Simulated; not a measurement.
# Timings for C2H6AlB: PBE and PBE0

C2H6AlB (SMILES B=[CH][AlH][CH3]) has 10 atoms, and is taken here as neutral and with spin multiplicity 1. A geometry optimisation at the PBE0-D4/def2-TZVP level (166 basis functions) needed 33 s, on 2 threads of an Arm Neoverse V2. Every run below took under a minute.

Neighbour distances at the start include: Al–C 1.97 to 1.99 Å, B–C 1.37 Å, Al–H 1.56 Å, C–H 1.08 to 1.10 Å. Geometry optimisations, run with an electronic-structure code.

| Method | Basis | Energy (hartree) | Dipole (D) | Wall time | Hardware |
| --- | --- | --- | --- | --- | --- |
| PBE | def2-SVP (90 functions) | −346.59650 | 0.77 | 20 s | 1 thread, Arm Neoverse V2 |
| PBE0-D4 | def2-TZVP (166 functions) | −346.84831 | 0.79 | 33 s | 2 threads, Arm Neoverse V2 |

No cost ratio is given, since the runs differ in hardware and settings.

The PBE0-D4/def2-TZVP run was launched with `dft run in.yaml --threads 2 --pin off --events-out ev --progress --plain --max-ram 4352MiB`.

Times are wall-clock times, each measured once on a host shared with other jobs, which makes it rough. The times of the program are those of a development build of December 2026. Unless noted, its times include a search for a lower state from other starts. The results hold for the settings shown, and need not be converged.
